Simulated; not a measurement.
C8H14ClHfNO at 11 levels of theory: results, times and hardware

C8H14ClHfNO has 26 atoms, and is taken here as neutral and with spin multiplicity 1. A run at the CCSD(T)/def2-TZVPP level (604 basis functions) took 1.7 min, on one NVIDIA H100 GPU and 11 threads of an AMD EPYC 7R13 (Zen 3). Every run below took under five minutes.

Neighbour distances include: Hf–Cl 2.40 Å, Hf–O 1.91 Å, Hf–N 2.03 Å, Hf–C 2.51 to 3.12 Å. Single points, run with an electronic-structure code. Settings: core potential. Hardware for each run: one NVIDIA H100 GPU and 11 threads of an AMD EPYC 7R13 (Zen 3).

Method     Basis                        Energy (hartree)  Correlation energy (hartree)  HOMO–LUMO gap (eV)  Dipole (D)  Wall time  Notes
LDA        def2-TZVPP (604 functions)   −946.36970        –                             3.64                –           7.5 s
revPBE-D4  def2-TZVPP (604 functions)   −951.75463        –                             3.81                –           7.0 s
B97M-V     def2-TZVPP (604 functions)   −951.74272        –                             4.23                –           10 s
r²SCAN-D4  def2-TZVPP (604 functions)   −951.61187        –                             4.14                3.37        11 s       also forces
HSE06-D4   def2-TZVPP (604 functions)   −951.16024        –                             5.03                –           6.0 s
LC-ωPBE    def2-TZVPP (604 functions)   −951.46456        –                             10.58               –           5.5 s
PBE0-D4    def2-TZVPP (604 functions)   −951.19558        –                             5.80                –           7.0 s
B2PLYP     def2-TZVPP (604 functions)   −951.25060        –                             –                   –           7.0 s      15 frozen orbitals
MP2        def2-QZVPP (1141 functions)  −950.29685        −2.50353                      –                   –           15 s       15 frozen orbitals
RPA@PBE    def2-TZVPP (604 functions)   −951.28877        −3.66491                      –                   –           13 s       15 frozen orbitals
CCSD(T)    def2-TZVPP (604 functions)   −950.24792        −2.48736                      –                   –           1.7 min    15 frozen orbitals

No ratio to LDA/def2-TZVPP is drawn for the higher levels, because of different settings or a GPU on a shared host.

The CCSD(T)/def2-TZVPP run was launched with:
    dft run in.yaml --threads 11 --pin off --events-out ev --progress --plain --max-ram 174080MiB --backend cuda --devices 0, --max-vram 75GiB

Times are wall-clock times, each measured once on a shared host, where other jobs can slow it. The times of the program are those of a development build of December 2026. Unless noted, its times include a search for a lower state from other starts. Results belong to these settings; their convergence is not shown here.
